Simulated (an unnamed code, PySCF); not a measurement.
# CH5Ga at 11 levels of theory: results, times and hardware

CH5Ga has 7 atoms, and is taken here with a charge of −1 and with spin multiplicity 2. A run at the CCSD(T)/def2-SVPD level (98 basis functions) needed 4.6 min in PySCF, on 1 thread of an Arm Neoverse V1.

Neighbour distances: Ga–C 1.97 Å, Ga–H 1.57 Å, C–H 1.09 to 1.10 Å. Single points, computed with PySCF 2.14.0. Settings: unrestricted. Each one ran with 1 thread of an Arm Neoverse V1.

| Method | Basis | Energy (hartree) | Correlation energy (hartree) | Wall time | Notes |
| --- | --- | --- | --- | --- | --- |
| BLYP | def2-SVPD (98 functions) | −1965.68625 | – | 33 s |  |
| PBE | def2-SVPD (98 functions) | −1965.29929 | – | 32 s |  |
| M06-L | def2-SVPD (98 functions) | −1965.58805 | – | 75 s |  |
| r²SCAN | def2-SVPD (98 functions) | −1965.62646 | – | 75 s |  |
| HF | 3-21G (41 functions) | −1954.33194 | – | 0.93 s |  |
| B3LYP | def2-SVPD (98 functions) | −1965.71533 | – | 35 s |  |
| BHLYP | def2-SVPD (98 functions) | −1965.59694 | – | 36 s |  |
| PBE0 | def2-SVPD (98 functions) | −1965.35222 | – | 34 s |  |
| B2PLYP | def2-SVPD (98 functions) | −1965.23140 | – | 38 s | 10 frozen orbitals |
| CCSD(T) | def2-SVPD (98 functions) | −1964.13136 | −0.43530 | 4.6 min | 10 frozen orbitals |

On like hardware and at like settings, PBE0/def2-SVPD took about as long as PBE/def2-SVPD, B2PLYP/def2-SVPD about 1.2 times as long and CCSD(T)/def2-SVPD about 8.6 times as long. The highest filled level lies above zero in at least one run, where the extra charge is then held only by the finite basis.

The geometry is the same as above. Single points, run with the unnamed code. Settings: def2-SVPD (98 functions); unrestricted. Each one ran with 1 thread of an Intel Xeon Platinum 8375C (Ice Lake).

| Method | Energy (hartree) | Correlation energy (hartree) | Notes |
| --- | --- | --- | --- |
| PBE | −1965.29929 | – |  |
| r²SCAN | −1965.62646 | – |  |
| HF | −1963.69606 | – |  |
| B3LYP | −1965.71533 | – |  |
| MP2 | −1964.09585 | −0.39979 | 10 frozen orbitals |
| CCSD(T) | −1964.13136 | −0.43530 | 10 frozen orbitals |

No ratio to PBE is drawn for the higher levels, because of different settings or searches for a lower state. The highest filled level lies above zero in at least one run, where the extra charge is then held only by the finite basis. MP2 gives 92 % of the correlation energy of CCSD(T).

The CCSD(T)/def2-SVPD (PySCF) run was launched with `OMP_NUM_THREADS=1 python run.py`.

Each time is the wall time of a single run on a shared host, where other jobs can slow it. The unnamed code was a development build of December 2026. Results belong to these settings; their convergence is not shown here.
